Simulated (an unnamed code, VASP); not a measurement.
# C3F4: results and run times by method

The system is a periodic cell of composition C3F4. A relaxation of cell and atoms at the r²SCAN level (28 atoms, 4×4×4 k mesh) took 10 min in the unnamed code, on 4 threads of an Intel Xeon at 2.5 GHz (Skylake/Cascade Lake).

Starting cell: 28 atoms, space group Pbcn, edges of 8.513, 5.266 and 8.497 Å, angles of 90°, 13.61 Å³ per atom. Relaxation of cell and atoms, run with the unnamed code. Settings: plane waves to 500 eV with PAW; a 4×4×4 k mesh; no spin polarisation. r²SCAN took 10 min on 4 threads of an Intel Xeon at 2.5 GHz (Skylake/Cascade Lake). Result: relaxed volume 12.29 Å³/atom, gap 5.55 eV.

Starting cell: 28 atoms, space group Pbcn, edges of 8.282, 5.140 and 8.268 Å, angles of 90°, 12.57 Å³ per atom. Relaxation of cell and atoms, computed with VASP 6.6.1. Settings: plane waves to 600 eV with PAW (C, F); a 4×4×4 k mesh; no spin polarisation; PBE-D3(BJ) with 1 MPI rank on an Intel Xeon (Emerald Rapids). Result: relaxed volume 12.77 Å³/atom, gap 4.99 eV.

The r²SCAN run was launched with `dft run input.yaml --threads 4 --pin off --max-ram 9216MiB --backend cpu --events-out ev --progress --plain --runs-dir out`.

Times are wall-clock times, each measured once on a host shared with other jobs, which makes it rough. The times of the unnamed code are those of a development build of December 2026. Gaps are read on the k mesh, which can miss the band edges. The results hold for the settings shown, and need not be converged.
